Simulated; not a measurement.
# CH2AlFSn at 2 levels of theory: results, times and hardware

CH2AlFSn (SMILES [CH2]=[Sn-][Al+][F]) has 6 atoms, and is taken here as neutral and with spin multiplicity 1. A run at the r²SCAN-D4/def2-SVP level (82 basis functions) needed 0.80 s, on 2 threads of an Intel Xeon 6975P-C (Granite Rapids). Every run below took under ten seconds.

Neighbour distances: Al–Sn 2.55 Å, Sn–C 2.05 Å, Al–F 1.65 Å, C–H 1.08 Å. Single points, run with an electronic-structure code. Each run used 2 threads of an Intel Xeon 6975P-C (Granite Rapids).
- r²SCAN-D4 (def2-SVP, 82 functions; no search from other starts; core potential): 0.80 s; energy −595.68159 hartree, HOMO–LUMO gap 2.53 eV
- HF (STO-3G, 48 functions): 0.28 s; energy −6338.81472 hartree

No ratio is drawn from the two times, since the runs differ in settings.

The r²SCAN-D4/def2-SVP run was launched with `dft run input.yaml --threads 2 --pin off --max-ram 4350MiB --events-out events.jsonl --progress --plain --runs-dir runs`.

Times are wall-clock times, each measured once on a shared host, where other jobs can slow it. The times of the program are those of a development build of December 2026. Unless noted, its times include a search for a lower state from other starts. Results belong to these settings; their convergence is not shown here.
